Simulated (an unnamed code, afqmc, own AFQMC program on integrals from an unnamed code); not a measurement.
# The cost of calculations on C2H6Ge

C2H6Ge has 9 atoms, and is taken here as neutral and with spin multiplicity 3, which need not be its ground state. A run at the CCSD(T)/def2-QZVPP level (383 basis functions) needed 22 s in the unnamed code, on one NVIDIA H100 GPU and 1 thread of an AMD EPYC 7R13 (Zen 3).

Neighbour distances: Ge–C 1.93 to 1.97 Å, Ge–H 1.56 Å, C–H 1.09 to 1.10 Å. Single points, computed with the unnamed code. Settings: unrestricted.

| Method | Basis | Energy (hartree) | Correlation energy (hartree) | Wall time | Hardware | Notes |
| --- | --- | --- | --- | --- | --- | --- |
| PBE | def2-TZVP (146 functions) | −2156.31445 | – | 4.0 s | 1 thread, AMD EPYC 7R13 (Zen 3) |  |
| r²SCAN | def2-TZVP (146 functions) | −2156.69393 | – | 9.5 s | 1 thread, AMD EPYC 7R13 (Zen 3) |  |
| B3LYP | def2-TZVP (146 functions) | −2156.80339 | – | 6.0 s | 1 thread, AMD EPYC 7R13 (Zen 3) |  |
| PBE0 | def2-TZVP (146 functions) | −2156.38725 | – | 5.5 s | 1 thread, AMD EPYC 7R13 (Zen 3) |  |
| ωB97M-V | def2-TZVP (146 functions) | −2156.57399 | – | 18 s | 1 thread, AMD EPYC 7R13 (Zen 3) |  |
| B2PLYP | def2-TZVP (146 functions) | −2156.24899 | – | 7.5 s | 1 thread, AMD EPYC 7R13 (Zen 3) | 16 frozen orbitals |
| CCSD(T) | def2-TZVPP (194 functions) | −2155.03762 | −0.48475 | 2.4 s | 1 × NVIDIA H100 + 1 thread, AMD EPYC 7R13 (Zen 3) | 16 frozen orbitals |
| CCSD(T) | def2-QZVPP (383 functions) | −2155.10732 | −0.50891 | 22 s | 1 × NVIDIA H100 + 1 thread, AMD EPYC 7R13 (Zen 3) | 16 frozen orbitals |

No ratio to PBE/def2-TZVP is drawn for the higher levels, because of different hardware or settings or searches for a lower state.

The geometry is the same as above. Single point, computed with afqmc (an in-house AFQMC program). Settings: def2-TZVP (146 functions); unrestricted; 18 correlated electrons; integrals made beforehand; AFQMC/CISD (phaseless, with the CISD trial state; statistical error 0.27 millihartree). Result: energy −2155.02283 hartree.

Neighbour distances at the start: Ge–C 1.89 to 1.92 Å, Ge–H 1.57 Å, C–H 1.06 to 1.17 Å. Geometry optimisation, run with the unnamed code. Settings: def2-SVP (90 functions); unrestricted. PBE0 took 93 s on one NVIDIA H100 GPU and 1 thread of an AMD EPYC 7R13 (Zen 3). Result: energy −2156.03862 hartree, dipole 0.77 D.

The CCSD(T)/def2-QZVPP run was launched with `dft run in.yaml --threads 1 --pin off --events-out ev --progress --plain --max-ram 16896MiB --backend cuda --devices 0, --max-vram 18GiB`.

Each time is the wall time of a single run on a shared host, where other jobs can slow it. Other jobs may have used the GPU too. The times of the unnamed code are those of a development build of December 2026. Unless noted, its times include a search for a lower state from other starts. Results belong to these settings; their convergence is not shown here.
